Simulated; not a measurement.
How long does CCSD(T) take for MgGaSiH4?

MgGaSiH4 has 7 atoms, and is taken here with a charge of −1 and with spin multiplicity 1. A run at the CCSD(T)/def2-SVPD level (115 basis functions) finished in 12 s, on 2 threads of an Arm Neoverse V2. Every run below took under a minute.

Neighbour distances include: Ga–Si 2.48 Å, Mg–Ga 2.86 Å, Mg–Si 2.69 Å, Ga–H 1.90 Å. Single points, run with an electronic-structure code. Hardware for each run: 2 threads of an Arm Neoverse V2.

Method   Basis                        Energy (hartree)  Correlation energy (hartree)  HOMO–LUMO gap (eV)  Wall time  Notes
PBE0     def2-TZVPD (168 functions)   −2416.36461       –                             3.09                4.2 s      also forces
MP2      def2-TZVPPD (205 functions)  −2414.68683       −0.58620                      –                   3.9 s      15 frozen orbitals
CCSD(T)  def2-SVPD (115 functions)    −2414.12289       −0.44406                      –                   12 s       15 frozen orbitals

No ratio to PBE0/def2-TZVPD is drawn for MP2/def2-TZVPPD or CCSD(T)/def2-SVPD, since the runs differ in settings.

The CCSD(T)/def2-SVPD run was launched with:
    dft run input.yaml --threads 2 --pin off --max-ram 4350MiB --events-out events.jsonl --progress --plain --runs-dir runs

Each time is the wall time of a single run on a shared host, where other jobs can slow it. The program was a development build of December 2026, and later builds may differ in speed. Unless noted, its times include a search for a lower state from other starts. The results hold for the settings shown, and need not be converged.
